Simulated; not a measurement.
# How long does HSE06 take for K4Mg3ZnF12?

The system is a periodic cell of composition K4Mg3ZnF12. A run at the HSE06 level (40 atoms, 1×1×1 k mesh) took 69 s, on 7 threads of an Arm Neoverse V2.

Cell: 40 atoms, space group P4/mmm, edges of 8.016 Å, angles of 90°, 12.88 Å³ per atom. Single point with forces, populations and analysis of states, run with an electronic-structure code. Settings: plane waves to 420 eV with PAW; a 1×1×1 k mesh; no spin polarisation. HSE06 took 69 s on 7 threads of an Arm Neoverse V2. Result: gap 8.10 eV, largest force 0.095 eV/Å.

Starting cell: 40 atoms, edges of 8.020 Å, angles of 90°, 12.90 Å³ per atom. Relaxation of the atoms and part of the cell, run with an electronic-structure code. Further output: populations. Settings: plane waves to 420 eV with PAW; a 1×1×1 shifted k mesh; no spin polarisation; symmetry off. PBEsol took 17 s on 7 threads of an Arm Neoverse V2. Result: relaxed volume 12.88 Å³/atom, gap 6.27 eV.

The HSE06 run was launched with `dft run in.yaml --threads 7 --pin off --max-ram 13300MiB --runs-dir r --events-out ev --progress --plain`.

Each time is the wall time of a single run on a host shared with other jobs, which makes it rough. The times of the program are those of a development build of December 2026. Gaps are read on the k mesh, which can miss the band edges. The 1×1×1 mesh is coarse, and a denser one would cost more. Results belong to these settings; their convergence is not shown here.
